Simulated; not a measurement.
# Timings for Au4F3: PBE, RPA@PBE and more

Au4F3 has 7 atoms, and is taken here as neutral and with spin multiplicity 2. A run at the RPA@PBE/def2-TZVP level (253 basis functions) took 15 s, on 4 threads of an Intel Xeon 6975P-C (Granite Rapids), building on an earlier run.

Neighbour distances: Au–Au 2.61 to 3.18 Å, Au–F 1.94 to 2.35 Å. Single points, run with an electronic-structure code. Settings: def2-TZVP (253 functions); unrestricted; no search from other starts; core potential; started from an earlier run. Hardware for each run: 4 threads of an Intel Xeon 6975P-C (Granite Rapids).

| Method | Energy (hartree) | Correlation energy (hartree) | Dipole (D) | Wall time | Notes |
| --- | --- | --- | --- | --- | --- |
| PBE-D4 | −842.56833 | – | 3.44 | 4.4 s | also forces |
| r²SCAN-D4 | −842.78703 | – | – | 8.5 s |  |
| HF | −837.61167 | – | – | 7.5 s |  |
| PBE0-D4 | −842.34668 | – | – | 11 s |  |
| r²SCAN0-D4 | −842.47299 | – | – | 16 s |  |
| B2PLYP | −841.70509 | – | – | 13 s | 3 frozen orbitals |
| MP2 | −840.09911 | −2.48744 | – | 11 s | 3 frozen orbitals |
| RPA@PBE | −840.79106 | −3.36836 | – | 15 s | 3 frozen orbitals |

No ratio to PBE-D4 is drawn for the higher levels, since the runs differ in settings.

The RPA@PBE run was launched with `dft run in.yaml --threads 4 --pin off --events-out ev --progress --plain --max-ram 4787MiB`.

Times are wall-clock times, each measured once on a host shared with other jobs, which makes it rough. The times of the program are those of a development build of December 2026. Results belong to these settings; their convergence is not shown here.
